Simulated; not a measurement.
# Timings for C4H8N2Pt: PBE, CCSD(T) and more

C4H8N2Pt has 15 atoms, and is taken here as neutral and with spin multiplicity 1. A run at the CCSD(T)/def2-SVP level (156 basis functions) needed 80 s, on 4 threads of an Arm Neoverse V2, building on an earlier run. Every run below took under five minutes.

Neighbour distances: Pt–C 1.93 Å, C–N 1.18 to 1.41 Å, Pt–H 1.67 Å, C–H 1.11 Å. Single points, computed with an electronic-structure code. Settings: no search from other starts; core potential; started from an earlier run. Hardware for each run: 4 threads of an Arm Neoverse V2.

| Method | Basis | Energy (hartree) | Correlation energy (hartree) | HOMO–LUMO gap (eV) | Wall time | Notes |
| --- | --- | --- | --- | --- | --- | --- |
| PBE-D4 | def2-TZVP (274 functions) | −385.90732 | – | 3.18 | 3.2 s | also forces |
| revPBE-D4 | def2-TZVP (274 functions) | −386.23533 | – | 3.22 | 2.7 s |  |
| r²SCAN-D4 | def2-TZVP (274 functions) | −386.08372 | – | 3.57 | 5.5 s |  |
| CAM-B3LYP-D4 | def2-TZVP (274 functions) | −385.99318 | – | 7.21 | 4.6 s |  |
| PBE0-D4 | def2-TZVP (274 functions) | −385.85566 | – | 5.00 | 4.3 s |  |
| ωB97M-V | def2-TZVP (274 functions) | −385.96149 | – | 8.89 | 13 s |  |
| MP2 | def2-TZVP (274 functions) | −385.04693 | −1.53872 | – | 5.0 s | 6 frozen orbitals |
| CCSD(T) | def2-SVP (156 functions) | −384.53327 | −1.34182 | – | 80 s | 6 frozen orbitals |

No ratio to PBE-D4/def2-TZVP is drawn for the higher levels, since the runs differ in settings.

The CCSD(T)/def2-SVP run was launched with `dft run in.yaml --threads 4 --pin off --events-out ev --progress --plain --max-ram 4787MiB`.

Each time is the wall time of a single run on a host shared with other jobs, which makes it rough. The times of the program are those of a development build of December 2026. The results hold for the settings shown, and need not be converged.
